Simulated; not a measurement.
# C2FLi at 2 levels of theory: results, times and hardware

C2FLi (SMILES [C][C][Li][F]) has 4 atoms, and is taken here as neutral and with spin multiplicity 3, which need not be its ground state. A run at the r²SCAN-D4/def2-SVP level (51 basis functions) needed 2.5 s, on 1 thread of an Arm Neoverse V2. Every run below took under ten seconds.

Neighbour distances: C–C 1.23 Å, Li–F 1.63 Å, Li–C 2.00 Å. Single points, computed with an electronic-structure code. Settings: unrestricted. Each run used 1 thread of an Arm Neoverse V2.
- r²SCAN-D4 (def2-SVP, 51 functions; no search from other starts): 2.5 s; energy −183.12353 hartree
- HF (STO-3G, 20 functions): 0.44 s; energy −179.96469 hartree

No cost ratio is given, since the runs differ in settings. ⟨S²⟩ of the unrestricted determinant reaches 2.55, against 2.00 for a pure spin state.

The r²SCAN-D4/def2-SVP run was launched with `dft run input.yaml --threads 1 --pin off --max-ram 2610MiB --events-out events.jsonl --progress --plain --runs-dir runs`.

Times are wall-clock times, each measured once on a host shared with other jobs, which makes it rough. The times of the program are those of a development build of December 2026. Unless noted, its times include a search for a lower state from other starts. The results hold for the settings shown, and need not be converged.
